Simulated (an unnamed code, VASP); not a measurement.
# How long does r²SCAN take for La2Co2AlC?

The system is a crystal of composition La2Co2AlC. A run at the r²SCAN level (6 atoms, 6×6×8 k mesh) finished in 72 s in the unnamed code, on 1 thread of an Arm Neoverse V1.

Starting cell: 6 atoms, space group Cmmm, edges of 5.575, 5.575 and 4.149 Å, angles of 90°, 90° and 99.4°, 21.21 Å³ per atom. Relaxation of cell and atoms, computed with VASP 6.6.1. Further output: populations. Settings: plane waves to 600 eV with PAW (Al, C, Co, La); a 3×3×4 k mesh; spin-polarised; PBE. Result: relaxed volume 21.12 Å³/atom, no gap.

Another cell: 6 atoms, space group Cmmm, edges of 5.696, 5.696 and 3.939 Å, angles of 90°, 90° and 95.2°, 21.21 Å³ per atom. Single point with forces and stress, run with the unnamed code. Settings: plane waves to 500 eV with PAW; a 6×6×8 k mesh; no spin polarisation. r²SCAN took 72 s on 1 thread of an Arm Neoverse V1. Result: no gap, pressure −1.4 GPa, largest force 0.054 eV/Å.

The r²SCAN run was launched with `dft run input.yaml --threads 1 --pin off --max-ram 2560MiB --backend cpu --events-out ev --progress --plain --runs-dir out`.

Times are wall-clock times, each measured once on a shared host, where other jobs can slow it. The times of the unnamed code are those of a development build of December 2026. Some runs may not have reached the lowest state. Results belong to these settings; their convergence is not shown here.
